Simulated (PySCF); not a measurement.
# C8H10N2Si: results and run times by method

C8H10N2Si (SMILES N#CC1([SiH2]n2cccc2)CC1) has 21 atoms, and is taken here as neutral and with spin multiplicity 1. An NMR calculation at the PBE0/pcSseg-1 level (244 basis functions) finished in 45 s in PySCF, on 1 thread of an Arm Neoverse V2. Every run below took under five minutes.

Neighbour distances include: Si–N 1.76 Å, Si–C 1.88 Å, C–N 1.16 to 1.38 Å, C–C 1.37 to 1.52 Å. NMR calculations, computed with PySCF 2.14.0 (with in-house routines). Settings: density fitting. Hardware for each run: 1 thread of an Arm Neoverse V2.
- PBE0 (pcSseg-1, 244 functions; continuum solvent, cyclohexane): 45 s; mean C shielding 103.2 ppm, mean H shielding 27.09 ppm, HOMO–LUMO gap 6.40 eV
- WP04 (pcSseg-2, 543 functions): 3.3 min; mean C shielding 89.0 ppm, mean H shielding 27.66 ppm, HOMO–LUMO gap 5.41 eV

No cost ratio is given, since the runs differ in settings.

Times are wall-clock times, each measured once on a host shared with other jobs, which makes it rough. Results belong to these settings; their convergence is not shown here.
